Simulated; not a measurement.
# How long does CCSD(T) take for CuAl3?

CuAl3 has 4 atoms, and is taken here as neutral and with spin multiplicity 1. A run at the CCSD(T)/def2-TZVPP level (190 basis functions) took 47 s, on 4 threads of an Arm Neoverse N1, building on an earlier run. Every run below took under a minute.

Neighbour distances: Cu–Al 2.37 Å, Al–Al 2.40 to 2.72 Å. Single points, computed with an electronic-structure code. Settings: no search from other starts; started from an earlier run. Each one ran with 4 threads of an Arm Neoverse N1.

| Method | Basis | Energy (hartree) | Correlation energy (hartree) | HOMO–LUMO gap (eV) | Dipole (D) | Wall time | Notes |
| --- | --- | --- | --- | --- | --- | --- | --- |
| PBE-D4 | def2-TZVP (156 functions) | −2367.17016 | – | 0.40 | 1.28 | 3.0 s | also forces |
| r²SCAN-D4 | def2-TZVP (156 functions) | −2367.69686 | – | 0.56 | – | 6.5 s |  |
| B3LYP-D4 | def2-TZVP (156 functions) | −2367.90224 | – | 1.35 | – | 4.1 s |  |
| PBE0-D4 | def2-TZVP (156 functions) | −2367.20723 | – | 1.68 | – | 3.9 s |  |
| r²SCAN0-D4 | def2-TZVP (156 functions) | −2367.61595 | – | 1.76 | – | 7.5 s |  |
| CCSD(T) | def2-TZVPP (190 functions) | −2365.34462 | −0.74198 | – | – | 47 s | 24 frozen orbitals |

No ratio to PBE-D4/def2-TZVP is drawn for the higher levels, since the runs differ in settings.

The CCSD(T)/def2-TZVPP run was launched with `dft run in.yaml --threads 4 --pin off --events-out ev --progress --plain --max-ram 3916MiB`.

Each time is the wall time of a single run on a shared host, where other jobs can slow it. The times of the program are those of a development build of December 2026. Results belong to these settings; their convergence is not shown here.
